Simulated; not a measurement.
# The cost of calculations on CGa

CGa has 2 atoms, and is taken here as neutral and with spin multiplicity 2. A run at the RPA@PBE/aug-cc-pVTZ level (105 basis functions) needed 6.0 s, on one NVIDIA H100 GPU and 2 threads of an AMD EPYC 7R13 (Zen 3). Every run below took under five minutes.

Neighbour distances: Ga–C 2.19 Å. The geometry need not be a minimum. Single points, run with an electronic-structure code. Settings: cc-pVDZ (41 functions). Each one ran with 1 thread of an Arm Neoverse V2.

| Method | Energy (hartree) | Correlation energy (hartree) | Dipole (D) | Wall time | Notes |
| --- | --- | --- | --- | --- | --- |
| BLYP | −1962.78914 | – | – | 9.5 s | unrestricted |
| PBE | −1962.37604 | – | – | 8.5 s | unrestricted |
| r²SCAN | −1962.68054 | – | 2.54 | 22 s | unrestricted; also forces |
| HF | −1960.92437 | – | – | 3.5 s | unrestricted |
| B3LYP | −1962.77109 | – | – | 11 s | unrestricted |
| BHLYP | −1962.67533 | – | – | 8.5 s | unrestricted |
| PBE0 | −1962.41363 | – | 2.73 | 9.0 s | unrestricted; also forces |
| B2PLYP | −1962.25859 | – | – | 12 s | 15 frozen orbitals; unrestricted |
| MP2 | −1961.02172 | −0.09736 | – | 4.5 s | 15 frozen orbitals; unrestricted |
| RPA@PBE | −1961.13802 | −0.24960 | – | 13 s | 15 frozen orbitals; unrestricted |
| SC-NEVPT2(3,3) | −1961.00442 | – | – | 4.8 s | frozen core; restricted open-shell |
| CCSD(T) | −1961.04249 | −0.15791 | – | 9.0 s | 15 frozen orbitals; restricted open-shell; also forces |
| CCSDT(Q) | −1961.04793 | −0.16335 | – | 13 s | 15 frozen orbitals; restricted open-shell |
| full CI | −1961.04826 | – | – | 4.1 min | 15 frozen orbitals; restricted open-shell |

No ratio to PBE is drawn for the higher levels, because of different settings or searches for a lower state. ⟨S²⟩ of the unrestricted determinant reaches 1.84, against 0.75 for a pure spin state. CCSDT(Q) lies 5.44 millihartree below CCSD(T).

Another geometry was used too. Neighbour distances: Ga–C 1.89 Å. Single points, computed with an electronic-structure code. Settings: aug-cc-pVTZ (105 functions); unrestricted. Hardware for each run: one NVIDIA H100 GPU and 2 threads of an AMD EPYC 7R13 (Zen 3).

| Method | Energy (hartree) | Correlation energy (hartree) | Wall time | Notes |
| --- | --- | --- | --- | --- |
| PBE | −1962.45503 | – | 4.0 s |  |
| r²SCAN | −1962.76381 | – | 3.9 s |  |
| PBE0 | −1962.49363 | – | 2.9 s |  |
| B2PLYP | −1962.34576 | – | 7.0 s | 15 frozen orbitals |
| RPA@PBE | −1961.26789 | −0.30291 | 6.0 s | 15 frozen orbitals |

No ratio to PBE is drawn for the higher levels, because of searches for a lower state. ⟨S²⟩ of the unrestricted determinant reaches 1.78, against 0.75 for a pure spin state.

The RPA@PBE/aug-cc-pVTZ run was launched with `dft run in.yaml --threads 2 --pin off --events-out ev --progress --plain --max-ram 23808MiB --backend cuda --devices 0, --max-vram 18GiB`.

Times are wall-clock times, each measured once on a shared host, where other jobs can slow it. Other jobs may have used the GPU too. The times of the program are those of a development build of December 2026. Unless noted, its times include a search for a lower state from other starts. The results hold for the settings shown, and need not be converged.
